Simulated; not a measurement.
# Timings for C2H3NSi: PBE, CCSD(T) and more

C2H3NSi (SMILES [SiH2]=C1C=N1) has 7 atoms, and is taken here as neutral and with spin multiplicity 1. A run at the CCSD(T)/def2-TZVPP level (177 basis functions) finished in 27 s, on 2 threads of an Arm Neoverse V2. Every run below took under a minute.

Neighbour distances include: Si–C 1.73 Å, C–N 1.27 to 1.47 Å, C–C 1.39 Å, Si–H 1.48 Å. Single points, run with an electronic-structure code. Settings: def2-TZVPP (177 functions). Each run used 2 threads of an Arm Neoverse V2.
- PBE-D4: 1.4 s; energy −421.86577 hartree
- r²SCAN-D4: 3.0 s; energy −422.06612 hartree
- B3LYP-D4: 1.9 s; energy −422.19792 hartree
- PBE0-D4: 1.9 s; energy −421.88983 hartree, HOMO–LUMO gap 4.22 eV
- ωB97M-V: 6.0 s; energy −422.09551 hartree
- CCSD(T) (8 frozen orbitals): 27 s; energy −421.44062 hartree, correlation energy −0.68066 hartree

At the same numerical settings on the same kind of machine, r²SCAN-D4 took about 2.1 times as long as PBE-D4, ωB97M-V about 4.1 times and CCSD(T) about 19 times.

The CCSD(T) run was launched with `dft run in.yaml --threads 2 --pin off --events-out ev --progress --plain --max-ram 4352MiB`.

Times are wall-clock times, each measured once on a host shared with other jobs, which makes it rough. The times of the program are those of a development build of December 2026. Unless noted, its times include a search for a lower state from other starts. Results belong to these settings; their convergence is not shown here.
